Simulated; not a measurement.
# AlBN2H3Cl at 11 levels of theory: results, times and hardware

AlBN2H3Cl (SMILES [NH2][Al]1[NH][B]1Cl) has 8 atoms, and is taken here as neutral and with spin multiplicity 1. A run at the CCSD(T)/def2-TZVPP level (219 basis functions) finished in 89 s, on 2 threads of an Arm Neoverse V2. Every run below took under five minutes.

Neighbour distances include: B–Cl 1.75 Å, Al–N 1.76 to 1.81 Å, Al–B 1.98 Å, B–N 1.40 Å. Single points, computed with an electronic-structure code. Each run used 2 threads of an Arm Neoverse V2.

| Method | Basis | Energy (hartree) | Correlation energy (hartree) | HOMO–LUMO gap (eV) | Dipole (D) | Wall time | Notes |
| --- | --- | --- | --- | --- | --- | --- | --- |
| LDA | def2-TZVPP (219 functions) | −835.25990 | – | 3.81 | – | 1.4 s |  |
| revPBE-D4 | def2-TZVPP (219 functions) | −838.80390 | – | 3.91 | – | 2.2 s |  |
| B97M-V | def2-TZVPP (219 functions) | −838.78182 | – | 4.26 | – | 10 s |  |
| r²SCAN-D4 | def2-TZVPP (219 functions) | −838.83489 | – | 4.39 | 3.48 | 6.0 s | also forces |
| HSE06-D4 | def2-TZVPP (219 functions) | −838.52228 | – | 4.94 | – | 3.8 s |  |
| PBE0-D4 | def2-TZVPP (219 functions) | −838.54334 | – | 5.71 | – | 3.6 s |  |
| r²SCAN0-D4 | def2-TZVPP (219 functions) | −838.80858 | – | 6.02 | – | 6.0 s |  |
| PBE-QIDH | def2-TZVPP (219 functions) | −838.34515 | – | – | – | 6.0 s | 13 frozen orbitals |
| MP2 | def2-QZVPP (401 functions) | −837.77834 | −0.83518 | – | – | 19 s | 13 frozen orbitals |
| RPA@PBE | def2-TZVPP (219 functions) | −838.11128 | −1.24816 | – | – | 6.0 s | 13 frozen orbitals |
| CCSD(T) | def2-TZVPP (219 functions) | −837.76039 | −0.84340 | – | – | 89 s | 13 frozen orbitals |

At the same numerical settings on the same kind of machine, PBE-QIDH/def2-TZVPP took about 4.3 times as long as LDA/def2-TZVPP, RPA@PBE/def2-TZVPP about 4.3 times and CCSD(T)/def2-TZVPP about 63 times. No ratio to LDA/def2-TZVPP is drawn for r²SCAN-D4/def2-TZVPP or MP2/def2-QZVPP, since the runs differ in settings.

The CCSD(T)/def2-TZVPP run was launched with `dft run in.yaml --threads 2 --pin off --events-out ev --progress --plain --max-ram 4352MiB`.

Each time is the wall time of a single run on a shared host, where other jobs can slow it. The program was a development build of December 2026, and later builds may differ in speed. Unless noted, its times include a search for a lower state from other starts. Results belong to these settings; their convergence is not shown here.
